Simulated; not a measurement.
The cost of calculations on ZnSiH5Cl

ZnSiH5Cl has 8 atoms, and is taken here as neutral and with spin multiplicity 1. A geometry optimisation at the PBE0-D4/def2-SVP level (92 basis functions) took 70 s, on 2 threads of an Arm Neoverse V1. Every run below took under five minutes.

Neighbour distances at the start: Zn–H 1.61 Å, Cl–H 1.40 Å, Si–H 1.45 to 1.49 Å. No bond of normal length joins ZnHCl and SiH4, which come within 1.93 Å. Geometry optimisation, computed with an electronic-structure code. Settings: def2-SVP (92 functions); unrestricted. PBE0-D4 took 70 s on 2 threads of an Arm Neoverse V1. Result: energy −2531.04670 hartree, dipole 1.93 D.

Neighbour distances at the start: Zn–H 1.61 Å, Cl–H 1.43 Å, Si–H 1.45 to 1.50 Å. No bond of normal length joins ZnHCl and SiH4, which come within 1.93 Å. Geometry optimisation, run with an electronic-structure code. Settings: def2-SVP (92 functions). BLYP-D4 took 36 s on 2 threads of an Arm Neoverse V1. Result: energy −2531.64231 hartree, dipole 1.75 D.

The PBE0-D4 run was launched with:
    dft run input.yaml --threads 2 --pin off --max-ram 3072MiB --backend cpu --events-out ev --progress --plain --runs-dir out

Each time is the wall time of a single run on a host shared with other jobs, which makes it rough. The times of the program are those of a development build of December 2026. Unless noted, its times include a search for a lower state from other starts. The results hold for the settings shown, and need not be converged.
